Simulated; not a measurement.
Timings for C2H4OSSe: PBE, CCSD(T) and more

C2H4OSSe (SMILES [SeH]C1OCS1) has 9 atoms, and is taken here as neutral and with spin multiplicity 1. A run at the CCSD(T)/def2-TZVPP level (239 basis functions) needed 3.8 min, on 4 threads of an Arm Neoverse V1. Every run below took under five minutes.

Neighbour distances include: C–Se 1.96 Å, C–S 1.82 to 1.83 Å, C–O 1.41 to 1.42 Å, Se–H 1.47 Å. Single points, run with an electronic-structure code. Each one ran with 4 threads of an Arm Neoverse V1.

Method     Basis                       Energy (hartree)  Correlation energy (hartree)  HOMO–LUMO gap (eV)  Dipole (D)  Wall time  Notes
PBE-D4     def2-TZVPP (239 functions)  −2952.91426       –                             3.86                1.24        2.9 s      also forces
r²SCAN-D4  def2-TZVPP (239 functions)  −2953.49210       –                             4.29                1.29        6.0 s      also forces
PBE0-D4    def2-TZVPP (239 functions)  −2953.02571       –                             6.07                –           3.8 s
ωB97M-V    def2-TZVPP (239 functions)  −2953.40044       –                             10.31               1.11        14 s       also forces
ωB97X-V    def2-TZVPP (239 functions)  −2953.28474       –                             10.63               –           9.5 s
B2PLYP     def2-TZVPP (239 functions)  −2952.98516       –                             –                   –           6.5 s      17 frozen orbitals
MP2        def2-QZVPP (450 functions)  −2951.75279       −1.37157                      –                   –           27 s       17 frozen orbitals
CCSD(T)    def2-TZVPP (239 functions)  −2951.40685       −1.09120                      –                   –           3.8 min    17 frozen orbitals

At the same numerical settings on the same kind of machine, r²SCAN-D4/def2-TZVPP took about 2.1 times as long as PBE-D4/def2-TZVPP, and ωB97M-V/def2-TZVPP about 4.8 times. No ratio to PBE-D4/def2-TZVPP is drawn for the other higher levels, since the runs differ in settings.

The CCSD(T)/def2-TZVPP run was launched with:
    dft run in.yaml --threads 4 --pin off --events-out ev --progress --plain --max-ram 10444MiB

Times are wall-clock times, each measured once on a shared host, where other jobs can slow it. The program was a development build of December 2026, and later builds may differ in speed. Unless noted, its times include a search for a lower state from other starts. Results belong to these settings; their convergence is not shown here.
